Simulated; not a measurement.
What PBE and CCSD(T) cost for C2H3AlF3N

C2H3AlF3N has 10 atoms, and is taken here with a charge of +1 and with spin multiplicity 2. A run at the CCSD(T)/def2-TZVPP level (270 basis functions) needed 2.0 min, on one NVIDIA H100 GPU and 2 threads of an AMD EPYC 7R13 (Zen 3). Every run below took under five minutes.

Neighbour distances include: Al–F 1.65 Å, Al–N 1.98 Å, C–N 1.14 Å, C–C 1.44 Å. Single points, run with an electronic-structure code. Settings: unrestricted.

Method     Basis                       Energy (hartree)  Correlation energy (hartree)  Wall time  Hardware                                            Notes
PBE-D4     def2-TZVPP (270 functions)  −674.17850        –                             93 s       2 threads, AMD EPYC 7R13 (Zen 3)
r²SCAN-D4  def2-TZVPP (270 functions)  −674.53235        –                             3.6 min    2 threads, AMD EPYC 7R13 (Zen 3)
B3LYP-D4   def2-TZVPP (270 functions)  −674.77367        –                             2.4 min    2 threads, AMD EPYC 7R13 (Zen 3)
PBE0-D4    def2-TZVPP (270 functions)  −674.17435        –                             3.0 min    2 threads, AMD EPYC 7R13 (Zen 3)
ωB97M-V    def2-TZVPP (270 functions)  −674.58533        –                             1.9 min    2 threads, AMD EPYC 7R13 (Zen 3)
B2PLYP     def2-TZVPP (270 functions)  −674.35070        –                             1.9 min    2 threads, AMD EPYC 7R13 (Zen 3)                    11 frozen orbitals
MP2        def2-QZVPP (502 functions)  −673.60125        −1.37332                      2.4 min    1 × NVIDIA H100 + 2 threads, AMD EPYC 7R13 (Zen 3)  11 frozen orbitals
CCSD(T)    def2-TZVPP (270 functions)  −673.54466        −1.34538                      2.0 min    1 × NVIDIA H100 + 2 threads, AMD EPYC 7R13 (Zen 3)  11 frozen orbitals

No ratio to PBE-D4/def2-TZVPP is drawn for the higher levels, because of different hardware or settings or searches for a lower state. The T1 diagnostic reaches 0.052, so coupled cluster is less dependable here than usual.

The CCSD(T)/def2-TZVPP run was launched with:
    dft run in.yaml --threads 2 --pin off --events-out ev --progress --plain --max-ram 32768MiB --backend cuda --devices 0, --max-vram 18GiB

Each time is the wall time of a single run on a shared host, where other jobs can slow it. Other jobs may have used the GPU too. The program was a development build of December 2026, and later builds may differ in speed. Unless noted, its times include a search for a lower state from other starts. The results hold for the settings shown, and need not be converged.
